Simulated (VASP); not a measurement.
# SnSi31 at 2 levels of theory: results, times and hardware

The system is a periodic cell of composition SnSi31. A run at the HSE06 level (64 atoms, 1×1×1 k mesh) needed 3.9 min in VASP, on one NVIDIA H100 GPU and 1 MPI rank on an AMD EPYC 7R13 (Zen 3).

Cell: 64 atoms, space group C2/m, edges of 10.948 Å, angles of 90°, 20.51 Å³ per atom. Single points with forces and stress, computed with VASP 6.6.1. Settings: no spin polarisation.
- PBEsol (plane waves to 520 eV with PAW (Si, Sn_d); 1×1×1 shifted mesh): 9.8 min with 1 MPI rank on an Intel Xeon Platinum 8375C (Ice Lake); gap 1.64 eV, pressure 0.1 GPa, largest force 0.020 eV/Å
- HSE06 (plane waves to 400 eV with PAW (Si, Sn_d); 1×1×1 mesh; PRECFOCK = Fast): 3.9 min on one NVIDIA H100 GPU and 1 MPI rank on an AMD EPYC 7R13 (Zen 3); gap 1.20 eV, pressure 0.3 GPa, largest force 0.040 eV/Å

No cost ratio is given, since the runs differ in hardware and settings. The time of HSE06 includes a first step with PBE, which took 29 s.

Each step of the HSE06 run was launched with `mpirun -np 1 vasp_gam > vasp.out`.

Each time is the wall time of a single run on a shared host, where other jobs can slow it. Other jobs may have used the GPU too. Gaps are read on the k mesh, which can miss the band edges. Results belong to these settings; their convergence is not shown here.
